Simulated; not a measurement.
# What PBE and CCSD(T) cost for Pb3Se2

Pb3Se2 has 5 atoms, and is taken here as neutral and with spin multiplicity 1. A run at the CCSD(T)/def2-SVP level (142 basis functions) needed 62 s, on 4 threads of an Arm Neoverse V1, building on an earlier run. Every run below took under five minutes.

Neighbour distances: Pb–Pb 3.19 to 3.22 Å, Pb–Se 2.69 to 2.99 Å. Single points, computed with an electronic-structure code. Settings: no search from other starts; core potential; started from an earlier run. Each one ran with 4 threads of an Arm Neoverse V1.

| Method | Basis | Energy (hartree) | Correlation energy (hartree) | HOMO–LUMO gap (eV) | Dipole (D) | Wall time | Notes |
| --- | --- | --- | --- | --- | --- | --- | --- |
| PBE-D4 | def2-TZVP (246 functions) | −5381.34687 | – | 0.52 | 4.34 | 5.5 s | also forces |
| r²SCAN-D4 | def2-TZVP (246 functions) | −5382.20005 | – | 0.73 | – | 10 s |  |
| HF | def2-TZVP (246 functions) | −5375.36577 | – | 5.69 | – | 12 s |  |
| PBE0-D4 | def2-TZVP (246 functions) | −5381.38980 | – | 1.82 | – | 13 s |  |
| B2PLYP | def2-TZVP (246 functions) | −5380.51280 | – | – | – | 17 s | 30 frozen orbitals |
| MP2 | def2-TZVP (246 functions) | −5377.12503 | −1.75921 | – | – | 15 s | 30 frozen orbitals |
| CCSD(T) | def2-SVP (142 functions) | −5375.55692 | −0.80413 | – | – | 62 s | 30 frozen orbitals |

No ratio to PBE-D4/def2-TZVP is drawn for the higher levels, since the runs differ in settings.

The CCSD(T)/def2-SVP run was launched with `dft run in.yaml --threads 4 --pin off --events-out ev --progress --plain --max-ram 4787MiB`.

Times are wall-clock times, each measured once on a shared host, where other jobs can slow it. The times of the program are those of a development build of December 2026. The results hold for the settings shown, and need not be converged.
